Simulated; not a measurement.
# How long does CCSD(T) take for B4NH5?

B4NH5 has 10 atoms, and is taken here as neutral and with spin multiplicity 1. A run at the CCSD(T)/def2-TZVPP level (225 basis functions) finished in 3.6 min, on 4 threads of an Arm Neoverse V1, building on an earlier run. Every run below took under five minutes.

Neighbour distances: B–N 1.51 Å, B–B 1.66 to 1.85 Å, N–H 1.01 Å, B–H 1.19 to 1.20 Å. Single points, computed with an electronic-structure code. Settings: no search from other starts; started from an earlier run. Hardware for each run: 4 threads of an Arm Neoverse V1.

| Method | Basis | Energy (hartree) | Correlation energy (hartree) | HOMO–LUMO gap (eV) | Dipole (D) | Wall time | Notes |
| --- | --- | --- | --- | --- | --- | --- | --- |
| PBE-D4 | def2-TZVP (185 functions) | −157.00092 | – | 5.17 | 3.20 | 2.5 s | also forces |
| revPBE-D4 | def2-TZVP (185 functions) | −157.20982 | – | 5.19 | – | 1.3 s |  |
| r²SCAN-D4 | def2-TZVP (185 functions) | −157.13229 | – | 5.62 | – | 3.0 s |  |
| HF | def2-TZVP (185 functions) | −156.13764 | – | 12.59 | – | 0.75 s |  |
| HSE06-D4 | def2-TZVP (185 functions) | −157.01914 | – | 6.38 | – | 1.8 s |  |
| PBE0-D4 | def2-TZVP (185 functions) | −157.03036 | – | 7.15 | – | 2.0 s |  |
| ωB97M-V | def2-TZVP (185 functions) | −157.15156 | – | 11.11 | – | 5.5 s |  |
| MP2 | def2-TZVP (185 functions) | −156.76066 | −0.62301 | – | – | 1.4 s | 5 frozen orbitals |
| RPA@PBE | def2-TZVP (185 functions) | −157.13839 | −1.04089 | – | – | 3.2 s | 5 frozen orbitals |
| CCSD(T) | def2-TZVPP (225 functions) | −156.83665 | −0.69757 | – | – | 3.6 min | 5 frozen orbitals |

No ratio to PBE-D4/def2-TZVP is drawn for the higher levels, since the runs differ in settings.

Neighbour distances at the start: B–N 1.49 Å, B–B 1.64 to 1.81 Å, N–H 1.01 Å, B–H 1.17 Å. Geometry optimisations, computed with an electronic-structure code. Settings: def2-SVP (95 functions); no search from other starts.

| Method | Energy (hartree) | HOMO–LUMO gap (eV) | Dipole (D) | Wall time | Hardware |
| --- | --- | --- | --- | --- | --- |
| r²SCAN-D4 | −156.96400 | 5.70 | 3.31 | 14 s | 2 threads, Arm Neoverse V2 |
| B3LYP-D4 | −157.08157 | 6.83 | 3.33 | 6.5 s | 4 threads, Arm Neoverse V1 |

No cost ratio is given, since the runs differ in hardware.

The CCSD(T)/def2-TZVPP run was launched with `dft run in.yaml --threads 4 --pin off --events-out ev --progress --plain --max-ram 3916MiB`.

Times are wall-clock times, each measured once on a shared host, where other jobs can slow it. The program was a development build of December 2026, and later builds may differ in speed. The results hold for the settings shown, and need not be converged.
